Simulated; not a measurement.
# Timings for Si2H3F: HF and r²SCAN

Si2H3F (SMILES F[SiH2][SiH]) has 6 atoms, and is taken here as neutral and with spin multiplicity 3, which need not be its ground state. A run at the r²SCAN-D4/def2-SVP level (65 basis functions) needed 1.0 s, on 2 threads of an Intel Xeon Platinum 8375C (Ice Lake).

Neighbour distances: Si–Si 2.25 Å, Si–F 1.63 Å, Si–H 1.46 to 1.47 Å. Single points, run with an electronic-structure code. Settings: unrestricted. Each one ran with 2 threads of an Intel Xeon Platinum 8375C (Ice Lake).
- r²SCAN-D4 (def2-SVP, 65 functions; no search from other starts): 1.0 s; energy −680.22790 hartree
- HF (STO-3G, 26 functions): 0.12 s; energy −670.90806 hartree

No ratio is drawn from the two times, since the runs differ in settings.

The r²SCAN-D4/def2-SVP run was launched with `dft run input.yaml --threads 2 --pin off --max-ram 4350MiB --events-out events.jsonl --progress --plain --runs-dir runs`.

Each time is the wall time of a single run on a host shared with other jobs, which makes it rough. The times of the program are those of a development build of December 2026. Unless noted, its times include a search for a lower state from other starts. The results hold for the settings shown, and need not be converged.
